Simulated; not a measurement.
What HF and r²SCAN cost for LiSe2F

LiSe2F has 4 atoms, and is taken here as neutral and with spin multiplicity 1. A run at the r²SCAN-D4/def2-SVP level (87 basis functions) finished in 3.0 s, on 1 thread of an Arm Neoverse V1. Every run below took under ten seconds.

Neighbour distances: Se–F 2.09 to 2.10 Å, Li–Se 2.47 Å. Single points, run with an electronic-structure code. Each one ran with 1 thread of an Arm Neoverse V1.

Method     Basis                    Energy (hartree)  Wall time  Notes
r²SCAN-D4  def2-SVP (87 functions)  −4909.69768       3.0 s      no search from other starts
HF         STO-3G (46 functions)    −4852.46742       0.42 s

No cost ratio is given, since the runs differ in settings.

The r²SCAN-D4/def2-SVP run was launched with:
    dft run input.yaml --threads 1 --pin off --max-ram 2610MiB --events-out events.jsonl --progress --plain --runs-dir runs

Each time is the wall time of a single run on a shared host, where other jobs can slow it. The program was a development build of December 2026, and later builds may differ in speed. Unless noted, its times include a search for a lower state from other starts. Results belong to these settings; their convergence is not shown here.
